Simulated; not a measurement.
# How long does G₀W₀@PBE take for MgSnN2?

The system is a crystal of composition MgSnN2. A run at the G₀W₀@PBE level (4 atoms, 6×6×6 k mesh) took 17 min, on 2 threads of an Intel Xeon 6975P-C (Granite Rapids).

Cell: 4 atoms, space group R-3m, edges of 5.475 Å, angles of 33.6°, 11.21 Å³ per atom. Single points, run with an electronic-structure code. Settings: plane waves to 420 eV with PAW; a 6×6×6 k mesh; no spin polarisation. Hardware for each run: 2 threads of an Intel Xeon 6975P-C (Granite Rapids).
- G₀W₀@HSE06 (168 empty bands; screening to 140 eV; contour deformation): 8.6 min; gap 3.44 eV
- G₀W₀@LDA (168 empty bands; screening to 140 eV; contour deformation): 4.9 min; gap 2.90 eV
- G₀W₀@PBE (309 empty bands; screening to 210 eV; contour deformation): 17 min; gap 2.91 eV

The 3.44 eV of G₀W₀@HSE06 is a quasiparticle gap; its starting point has 3.11 eV.

The G₀W₀@PBE run was launched with `dft run input.yaml --threads 2 --pin off --max-ram 3686MiB --backend cpu --events-out ev --progress --plain --runs-dir out`.

Each time is the wall time of a single run on a host shared with other jobs, which makes it rough. The times of the program are those of a development build of December 2026. Gaps are read on the k mesh, which can miss the band edges. The results hold for the settings shown, and need not be converged.
